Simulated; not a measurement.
# The cost of calculations on CH2CuN

CH2CuN has 5 atoms, and is taken here as neutral and with spin multiplicity 1. A run at the r²SCAN-D4/def2-SVP level (69 basis functions) finished in 1.0 s, on 2 threads of an Arm Neoverse V2. Every run below took under ten seconds.

Neighbour distances include: Cu–N 1.86 Å, Cu–C 2.08 Å, C–N 1.20 Å, Cu–H 1.44 Å. Single points, run with an electronic-structure code. Each one ran with 2 threads of an Arm Neoverse V2.
- r²SCAN-D4 (def2-SVP, 69 functions; no search from other starts): 1.0 s; energy −1734.12176 hartree
- HF (STO-3G, 30 functions): 0.48 s; energy −1712.48904 hartree

No ratio is drawn from the two times, since the runs differ in settings.

The r²SCAN-D4/def2-SVP run was launched with `dft run input.yaml --threads 2 --pin off --max-ram 4350MiB --events-out events.jsonl --progress --plain --runs-dir runs`.

Times are wall-clock times, each measured once on a shared host, where other jobs can slow it. The times of the program are those of a development build of December 2026. Unless noted, its times include a search for a lower state from other starts. The results hold for the settings shown, and need not be converged.
